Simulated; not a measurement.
# C5H7FS at 3 levels of theory: results, times and hardware

C5H7FS (SMILES C=C1CCC(F)S1) has 14 atoms, and is taken here as neutral and with spin multiplicity 1. A run at the CCSD(T)/def2-SVP level (137 basis functions) took 26 s, on 4 threads of an Arm Neoverse V1. Every run below took under a minute.

Neighbour distances: C–S 1.78 to 1.82 Å, C–F 1.38 Å, C–C 1.34 to 1.53 Å, C–H 1.09 to 1.10 Å. Single points, computed with an electronic-structure code. Each run used 4 threads of an Arm Neoverse V1.

| Method | Basis | Energy (hartree) | Correlation energy (hartree) | Wall time | Notes |
| --- | --- | --- | --- | --- | --- |
| MP2 | def2-TZVPP (326 functions) | −691.73526 | −1.24625 | 11 s | 11 frozen orbitals |
| CCSD(T) | def2-SVP (137 functions) | −691.09913 | −1.08886 | 26 s | 11 frozen orbitals |

No cost ratio is given, since the runs differ in settings.

Another geometry was used too. Neighbour distances: C–S 1.77 to 1.82 Å, C–F 1.37 Å, C–C 1.32 to 1.53 Å, C–H 1.07 to 1.09 Å. Single point, computed with an electronic-structure code. Settings: def2-SVP (137 functions); no search from other starts. r²SCAN-D4 took 2.0 s on 4 threads of an Arm Neoverse V1. Result: energy −692.23110 hartree.

The CCSD(T)/def2-SVP run was launched with `dft run input.yaml --threads 4 --pin off --max-ram 7830MiB --events-out events.jsonl --progress --plain --runs-dir runs`.

Each time is the wall time of a single run on a host shared with other jobs, which makes it rough. The times of the program are those of a development build of December 2026. Unless noted, its times include a search for a lower state from other starts. Results belong to these settings; their convergence is not shown here.
